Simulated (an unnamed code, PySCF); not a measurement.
# C3H3NSSe: results and run times by method

C3H3NSSe (SMILES Sc1ccn[se]1) has 9 atoms, and is taken here as neutral and with spin multiplicity 1. A run at the CCSD(T)/def2-SVP level (121 basis functions) needed 22 s in the unnamed code, on 2 threads of an Intel Xeon at 2.7 GHz.

Neighbour distances include: N–Se 1.83 Å, C–Se 1.88 Å, C–S 1.76 Å, C–N 1.31 Å. Single points, run with the unnamed code. Each run used 2 threads of an Intel Xeon at 2.7 GHz.
- MP2 (def2-TZVPP, 256 functions; 18 frozen orbitals): 14 s; energy −2968.32977 hartree, correlation energy −1.12462 hartree
- CCSD(T) (def2-SVP, 121 functions; 18 frozen orbitals): 22 s; energy −2967.55877 hartree, correlation energy −0.98941 hartree

No cost ratio is given, since the runs differ in settings.

Another geometry was used too. Neighbour distances include: N–Se 1.78 Å, C–Se 1.87 Å, C–S 1.75 Å, C–N 1.30 Å. TDDFT calculation with polarisability, run with PySCF 2.14.0 (with in-house routines). Settings: def2-SVPD (172 functions); density fitting; PBE0 (6 singlets and 2 triplets). Result: lowest singlet excitation 4.64 eV, HOMO–LUMO gap 5.51 eV.

Neighbour distances include: N–Se 1.78 Å, C–Se 1.87 Å, C–S 1.75 Å, C–N 1.30 Å. Single point, computed with the unnamed code. Settings: def2-SVP (121 functions); no search from other starts. r²SCAN-D4 took 2.6 s on 2 threads of an Intel Xeon at 2.7 GHz. Result: energy −2969.92131 hartree.

The CCSD(T)/def2-SVP run was launched with `dft run input.yaml --threads 2 --pin off --max-ram 4350MiB --events-out events.jsonl --progress --plain --runs-dir runs`.

Each time is the wall time of a single run on a shared host, where other jobs can slow it. The unnamed code was a development build of December 2026, and later builds may differ in speed. Unless noted, its times include a search for a lower state from other starts. The results hold for the settings shown, and need not be converged.
